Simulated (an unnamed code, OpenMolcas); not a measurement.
# How long does CCSD(T) take for C2H2Cl4?

C2H2Cl4 (SMILES ClCC(Cl)(Cl)Cl) has 8 atoms, and is taken here as neutral and with spin multiplicity 1. A run at the CCSD(T)/def2-TZVPP level (258 basis functions) took 4.0 min in the unnamed code, on 4 threads of an Arm Neoverse V1.

Neighbour distances: C–Cl 1.76 to 1.78 Å, C–C 1.52 Å, C–H 1.09 Å. Single points, computed with the unnamed code. Hardware for each run: 4 threads of an Arm Neoverse V1.

| Method | Basis | Energy (hartree) | Correlation energy (hartree) | HOMO–LUMO gap (eV) | Dipole (D) | Wall time | Notes |
| --- | --- | --- | --- | --- | --- | --- | --- |
| LDA | def2-TZVPP (258 functions) | −1911.64887 | – | 5.38 | – | 2.2 s |  |
| revPBE-D4 | def2-TZVPP (258 functions) | −1917.96380 | – | 5.48 | – | 2.7 s |  |
| B97M-V | def2-TZVPP (258 functions) | −1917.81504 | – | 6.16 | – | 13 s |  |
| r²SCAN-D4 | def2-TZVPP (258 functions) | −1918.12783 | – | 5.93 | 1.42 | 7.5 s | also forces |
| HSE06-D4 | def2-TZVPP (258 functions) | −1917.56993 | – | 7.19 | – | 5.5 s |  |
| PBE0-D4 | def2-TZVPP (258 functions) | −1917.60549 | – | 7.99 | – | 5.0 s |  |
| r²SCAN0-D4 | def2-TZVPP (258 functions) | −1918.10508 | – | 8.28 | – | 8.0 s |  |
| B2PLYP | def2-TZVPP (258 functions) | −1917.70008 | – | – | – | 7.5 s | 22 frozen orbitals |
| MP2 | def2-QZVPP (454 functions) | −1916.20777 | −1.20284 | – | – | 27 s | 22 frozen orbitals |
| RPA@PBE | def2-TZVPP (258 functions) | −1916.65565 | −1.77642 | – | – | 7.5 s | 22 frozen orbitals |
| CCSD(T) | def2-TZVPP (258 functions) | −1916.16967 | −1.21879 | – | – | 4.0 min | 22 frozen orbitals |

With matching settings and hardware, B2PLYP/def2-TZVPP took about 3.4 times as long as LDA/def2-TZVPP, RPA@PBE/def2-TZVPP about 3.4 times and CCSD(T)/def2-TZVPP about 110 times. No ratio to LDA/def2-TZVPP is drawn for r²SCAN-D4/def2-TZVPP or MP2/def2-QZVPP, since the runs differ in settings.

Another geometry was used too. Neighbour distances: C–Cl 1.77 to 1.78 Å, C–C 1.52 Å, C–H 1.09 Å. Single points, run with OpenMolcas 26.06.

| Method | Basis | Energy (hartree) | Correlation energy (hartree) | HOMO–LUMO gap (eV) | Dipole (D) | Hardware | Notes |
| --- | --- | --- | --- | --- | --- | --- | --- |
| B97-2 | 6-311++G(2d,2p) (214 functions) | −1918.38637 | – | 7.37 | 1.52 | 1 thread, Arm Neoverse V1 | RICD fitting; also forces |
| MP2 | ANO-RCC-VDZP (110 functions) | −1921.49920 | −0.85961 | – | – | 1 thread, Arm Neoverse V2 | 22 frozen orbitals; DKH2 |

The CCSD(T)/def2-TZVPP run was launched with `dft run in.yaml --threads 4 --pin off --events-out ev --progress --plain --max-ram 10444MiB`.

Each time is the wall time of a single run on a shared host, where other jobs can slow it. The unnamed code was a development build of December 2026, and later builds may differ in speed. Unless noted, its times include a search for a lower state from other starts. The results hold for the settings shown, and need not be converged.
